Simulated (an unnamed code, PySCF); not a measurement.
# The cost of calculations on C6H12O2

C6H12O2 (SMILES CCCCC(=O)OC) has 20 atoms, and is taken here as neutral and with spin multiplicity 1. A run at the CCSD(T)/cc-pVDZ level (164 basis functions) needed 75 s in the unnamed code, on 4 threads of an Arm Neoverse V2.

Neighbour distances: C–O 1.20 to 1.44 Å, C–C 1.51 to 1.53 Å, C–H 1.09 to 1.10 Å. Single points, run with the unnamed code. Each one ran with 4 threads of an Arm Neoverse V2.

| Method | Basis | Energy (hartree) | Dipole (D) | Wall time | Notes |
| --- | --- | --- | --- | --- | --- |
| PBE-D4 | def2-TZVPP | −386.01158 | 1.62 | 5.5 s | also forces |
| r²SCAN-D4 | def2-TZVPP | −386.26723 | 1.65 | 9.4 s | also forces |
| B3LYP-D4 | def2-TZVPP | −386.51689 | 1.66 | 12 s | also forces |
| PBE0-D4 | def2-TZVPP | −386.04464 | 1.65 | 12 s | also forces |
| ωB97M-V | def2-TZVPP | −386.31274 | 1.65 | 25 s | also forces |
| B2PLYP | def2-TZVPP | −386.16188 | – | 16 s |  |
| MP2 | cc-pVTZ-DK (400 functions) | −385.76744 | – | 11 s | scalar-relativistic |
| CCSD(T) | cc-pVDZ (164 functions) | −385.29546 | – | 75 s |  |

On like hardware and at like settings, r²SCAN-D4/def2-TZVPP took about 1.7 times as long as PBE-D4/def2-TZVPP, and ωB97M-V/def2-TZVPP about 4.5 times. No ratio to PBE-D4/def2-TZVPP is drawn for B2PLYP/def2-TZVPP, MP2/cc-pVTZ-DK or CCSD(T)/cc-pVDZ, since the runs differ in settings.

Another geometry was used too. Neighbour distances: C–O 1.20 to 1.42 Å, C–C 1.50 to 1.53 Å, C–H 1.09 to 1.10 Å. Single points, computed with the unnamed code. Settings: def2-TZVPP. Each one ran with one NVIDIA H100 GPU and 2 threads of an AMD EPYC 7R13 (Zen 3).

| Method | Energy (hartree) | HOMO–LUMO gap (eV) | Wall time |
| --- | --- | --- | --- |
| LDA | −383.18977 | 5.34 | 12 s |
| B97M-V | −386.44447 | 6.24 | 12 s |
| PBE0-D4 | −386.04383 | 8.19 | 11 s |

No ratio to LDA is drawn for B97M-V or PBE0-D4, because of a GPU on a shared host. A busy host probably lengthened the runs of LDA, B97M-V and PBE0-D4.

Another geometry was used too. Neighbour distances: C–O 1.20 to 1.42 Å, C–C 1.50 to 1.52 Å, C–H 1.09 to 1.10 Å. Single points, computed with PySCF 2.14.0. Settings: def2-SVP (172 functions). Each one ran with 1 thread of an Intel Xeon at 2.7 GHz.

| Method | Energy (hartree) | HOMO–LUMO gap (eV) | Dipole (D) | Notes |
| --- | --- | --- | --- | --- |
| PBE | −385.55657 | 5.41 | 1.75 |  |
| TPSS | −386.10667 | 5.67 | 1.78 |  |
| M06-2X | −385.85546 | 10.96 | 1.82 |  |
| B2PLYP | −385.63105 | – | – | 8 frozen orbitals |

The CCSD(T)/cc-pVDZ run was launched with `dft run input.yaml --threads 4 --pin off --max-ram 11264MiB --backend cpu --events-out ev --progress --plain --runs-dir out`.

Times are wall-clock times, each measured once on a host shared with other jobs, which makes it rough. Other jobs may have used the GPU too. The unnamed code was a development build of December 2026, and later builds may differ in speed. Unless noted, its times include a search for a lower state from other starts. The results hold for the settings shown, and need not be converged.
